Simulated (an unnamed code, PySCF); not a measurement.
# C4H7NOSSi: results and run times by method

C4H7NOSSi (SMILES COc1ncsc1[SiH3]) has 15 atoms, and is taken here as neutral and with spin multiplicity 1. A run at the CCSD(T)/def2-SVP level (155 basis functions) took 3.8 min in the unnamed code, on 2 threads of an AMD EPYC (Zen 3).

Neighbour distances include: C–S 1.73 to 1.74 Å, Si–C 1.87 Å, C–O 1.34 to 1.42 Å, C–N 1.31 to 1.36 Å. Single points, run with the unnamed code. Hardware for each run: 2 threads of an AMD EPYC (Zen 3).
- MP2 (def2-TZVPP, 368 functions; 16 frozen orbitals): 84 s; energy −972.80479 hartree, correlation energy −1.37579 hartree
- CCSD(T) (def2-SVP, 155 functions; 16 frozen orbitals): 3.8 min; energy −972.06920 hartree, correlation energy −1.20925 hartree

No cost ratio is given, since the runs differ in settings.

Another geometry was used too. Neighbour distances include: C–S 1.72 to 1.73 Å, Si–C 1.87 Å, C–O 1.34 to 1.41 Å, C–N 1.29 to 1.36 Å. NMR calculation with field gradients, computed with PySCF 2.14.0 (with in-house routines). Settings: pcSseg-1 (185 functions); density fitting; PBE0. Result: mean C shielding 62.8 ppm, mean H shielding 26.73 ppm, HOMO–LUMO gap 5.45 eV.

Another geometry was used too. Neighbour distances include: C–S 1.72 to 1.73 Å, Si–C 1.87 Å, C–O 1.35 to 1.41 Å, C–N 1.29 to 1.36 Å. Single point, run with the unnamed code. Settings: def2-SVP (155 functions); no search from other starts. r²SCAN-D4 took 9.6 s on 2 threads of an AMD EPYC (Zen 3). Result: energy −973.64212 hartree, HOMO–LUMO gap 3.86 eV.

The CCSD(T)/def2-SVP run was launched with `dft run input.yaml --threads 2 --pin off --max-ram 5220MiB --events-out events.jsonl --progress --plain --runs-dir runs`.

Each time is the wall time of a single run on a host shared with other jobs, which makes it rough. The unnamed code was a development build of December 2026, and later builds may differ in speed. Unless noted, its times include a search for a lower state from other starts. The results hold for the settings shown, and need not be converged.
